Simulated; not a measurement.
# C2H8N2W: results and run times by method

C2H8N2W has 13 atoms, and is taken here with a charge of −1 and with spin multiplicity 2. A run at the PBE0/def2-SVPD level (179 basis functions) finished in 3.9 s, on 2 threads of an Intel Xeon 6975P-C (Granite Rapids). Every run below took under ten seconds.

Neighbour distances: W–N 1.75 Å, W–C 2.12 Å, N–H 1.01 Å, C–H 1.09 to 1.10 Å. Single point with forces, run with an electronic-structure code. Settings: def2-mTZVPP (162 functions); unrestricted; density fitting; core potential. B3LYP took 4.7 s on 4 threads of an Arm Neoverse V2. Result: energy −257.74616 hartree.

Another geometry was used too. Neighbour distances: W–N 1.75 Å, W–C 2.12 Å, N–H 1.02 Å, C–H 1.10 Å. Single point, computed with an electronic-structure code. Settings: def2-SVPD (179 functions); unrestricted; no search from other starts; core potential. PBE0 took 3.9 s on 2 threads of an Intel Xeon 6975P-C (Granite Rapids). Result: energy −257.28761 hartree.

The PBE0/def2-SVPD run was launched with `dft run input.yaml --threads 2 --pin off --max-ram 6090MiB --events-out events.jsonl --progress --plain --runs-dir runs`.

Times are wall-clock times, each measured once on a host shared with other jobs, which makes it rough. The program was a development build of December 2026, and later builds may differ in speed. Unless noted, its times include a search for a lower state from other starts. The results hold for the settings shown, and need not be converged.
